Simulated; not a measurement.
# The cost of calculations on Hf32CoO64

The system is a supercell of composition Hf32CoO64 with a charge of +1 per cell. A run at the HSE06 level (97 atoms, 1×1×1 k mesh) finished in 26 s, on one NVIDIA H100 GPU and 4 threads of an AMD EPYC 7R13 (Zen 3), building on an earlier run. Every run below took under a minute.

Cell: 97 atoms, edges of 10.589, 11.438 and 10.203 Å, angles of 90°, 90° and 62.4°, 11.29 Å³ per atom. Single points with forces, run with an electronic-structure code. Settings: a 1×1×1 k mesh; no spin polarisation. Hardware for each run: one NVIDIA H100 GPU and 4 threads of an AMD EPYC 7R13 (Zen 3).
- PBE (plane waves to 420 eV with PAW (an earlier set); started from an earlier run): 5.7 s; gap 1.11 eV, largest force 0.035 eV/Å
- r²SCAN (plane waves to 500 eV with PAW (an earlier set)): 6.8 s; gap 1.58 eV, largest force 0.209 eV/Å
- HSE06 (plane waves to 420 eV with PAW (an earlier set); started from an earlier run; also populations and analysis of states): 26 s; gap 3.60 eV, largest force 0.245 eV/Å

No ratio to PBE is drawn for r²SCAN or HSE06, since the runs differ in settings. From PBE to HSE06 the gap goes from 1.11 to 3.60 eV.

Times are wall-clock times, each measured once on a shared host, where other jobs can slow it. Other jobs may have used the GPU too. The times of the program are those of a development build of December 2026. Gaps lie between the cell's highest filled and lowest empty level on the k mesh. Results belong to these settings; their convergence is not shown here.
